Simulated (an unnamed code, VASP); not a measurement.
# CuP: results and run times by method

The system is a crystal of composition CuP. A run at the r²SCAN level (2 atoms, 12×12×12 k mesh) finished in 7.2 s in the unnamed code, on 2 threads of an Arm Neoverse V1.

Cell: 2 atoms, space group F-43m, edges of 3.680 Å, angles of 60°, 17.62 Å³ per atom. Single points with forces, stress and populations, computed with the unnamed code. Settings: a 12×12×12 k mesh; no spin polarisation. Hardware for each run: 2 threads of an Arm Neoverse V1.
- LDA (plane waves to 420 eV with PAW): 3.4 s; no gap, pressure −6.9 GPa
- PBEsol (plane waves to 420 eV with PAW): 3.5 s; no gap, pressure −4.1 GPa
- r²SCAN (plane waves to 500 eV with PAW; also fields on a grid): 7.2 s; no gap, pressure −2.5 GPa

No ratio to LDA is drawn for r²SCAN, since the runs differ in settings.

Starting cell: 2 atoms, space group F-43m, edges of 3.689 Å, angles of 60°, 17.75 Å³ per atom. Relaxation of cell and atoms, run with VASP 6.6.1. Settings: plane waves to 660 eV with PAW (Cu, P); an 11×11×11 k mesh; no spin polarisation; r²SCAN. Result: relaxed volume 17.16 Å³/atom, no gap.

r²SCAN includes a first relaxation with PBE.

The r²SCAN (unnamed code) run was launched with `dft run input.yaml --threads 2 --pin off --max-ram 2662MiB --backend cpu --events-out ev --progress --plain --runs-dir out`.

Times are wall-clock times, each measured once on a shared host, where other jobs can slow it. The unnamed code was a development build of December 2026, and later builds may differ in speed. The results hold for the settings shown, and need not be converged.
